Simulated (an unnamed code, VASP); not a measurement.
# YNi at 2 levels of theory: results, times and hardware

The system is a crystal of composition YNi. A run at the r²SCAN level (2 atoms, 12×12×12 k mesh) took 5.8 min in VASP, with 1 MPI rank on an AMD EPYC (Zen 3).

Starting cell: 2 atoms, space group Fm-3m, edges of 3.867 Å, angles of 60°, 20.45 Å³ per atom. Relaxation of cell and atoms, run with the unnamed code. Settings: plane waves to 420 eV with PAW; an 18×18×18 k mesh; no spin polarisation; PBE on 1 thread of an Intel Xeon 6975P-C (Granite Rapids). Result: relaxed volume 21.49 Å³/atom, no gap.

Another cell: 2 atoms, space group Fm-3m, edges of 3.407 Å, angles of 60°, 13.98 Å³ per atom. Single point with fields on a grid, computed with VASP 6.6.1. Settings: plane waves to 660 eV with PAW (Ni, Y_sv); a 12×12×12 k mesh; no spin polarisation. r²SCAN took 5.8 min with 1 MPI rank on an AMD EPYC (Zen 3). Result: no gap, pressure 68.2 GPa.

The time of r²SCAN includes a first step with PBE, which took 84 s.

Each step of the r²SCAN run was launched with `mpirun -np 1 vasp_std > vasp.out`.

Times are wall-clock times, each measured once on a shared host, where other jobs can slow it. The unnamed code was a development build of December 2026. Results belong to these settings; their convergence is not shown here.
